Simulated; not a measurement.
# C2H4BF3O: results and run times by method

C2H4BF3O (SMILES FBOC(F)CF) has 11 atoms, and is taken here as neutral and with spin multiplicity 1. A run at the r²SCAN-D4/def2-SVP level (118 basis functions) took 2.3 s, on 2 threads of an Arm Neoverse V2.

Neighbour distances include: C–F 1.37 Å, C–O 1.39 Å, B–F 1.32 Å, B–O 1.33 Å. Single points, computed with an electronic-structure code. Hardware for each run: 2 threads of an Arm Neoverse V2.
- r²SCAN-D4 (def2-SVP, 118 functions; no search from other starts): 2.3 s; energy −477.71525 hartree, HOMO–LUMO gap 7.75 eV
- HF (STO-3G, 39 functions): 0.18 s; energy −469.57438 hartree

No cost ratio is given, since the runs differ in settings.

The r²SCAN-D4/def2-SVP run was launched with `dft run input.yaml --threads 2 --pin off --max-ram 5220MiB --events-out events.jsonl --progress --plain --runs-dir runs`.

Times are wall-clock times, each measured once on a shared host, where other jobs can slow it. The program was a development build of December 2026, and later builds may differ in speed. Unless noted, its times include a search for a lower state from other starts. Results belong to these settings; their convergence is not shown here.
